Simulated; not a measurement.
# Timings for Ga16N15Se: PBE, HSE06 and more

The system is a supercell of composition Ga16N15Se with a charge of −1 per cell. A run at the HSE06 level (32 atoms, 1×1×1 shifted k mesh) needed 42 s, on 8 threads of an Arm Neoverse V2, building on an earlier run.

Cell: 32 atoms, edges of 6.437, 6.437 and 10.487 Å, angles of 90°, 90° and 120°, 11.76 Å³ per atom. Single points with forces, run with an electronic-structure code. Settings: a 1×1×1 shifted k mesh; no spin polarisation. Each run used 8 threads of an Arm Neoverse V2.

| Method | Basis | Gap (eV) | Largest force (eV/Å) | Wall time | Notes |
| --- | --- | --- | --- | --- | --- |
| LDA | PAW (an earlier set), 420 eV | 1.59 | 0.140 | 4.1 s |  |
| PBE | PAW (an earlier set), 550 eV | 1.64 | 0.013 | 4.7 s |  |
| r²SCAN | PAW (an earlier set), 500 eV | 1.93 | 0.202 | 5.8 s |  |
| HSE06 | PAW (an earlier set), 420 eV | 2.65 | 0.166 | 42 s | started from an earlier run; also populations and analysis of states |

No ratio to PBE is drawn for r²SCAN or HSE06, since the runs differ in settings. The gap is 1.06 eV wider with HSE06 than with LDA. At one k point in this cell, the results of HSE06 may be off.

The HSE06 run was launched with `dft run input.yaml --threads 8 --pin off --max-ram 18841MiB --backend cpu --events-out ev --progress --plain --runs-dir out`.

Times are wall-clock times, each measured once on a shared host, where other jobs can slow it. The program was a development build of December 2026, and later builds may differ in speed. Gaps lie between the cell's highest filled and lowest empty level on the k mesh. The 1×1×1 mesh is coarse, and a denser one would cost more. Results belong to these settings; their convergence is not shown here.
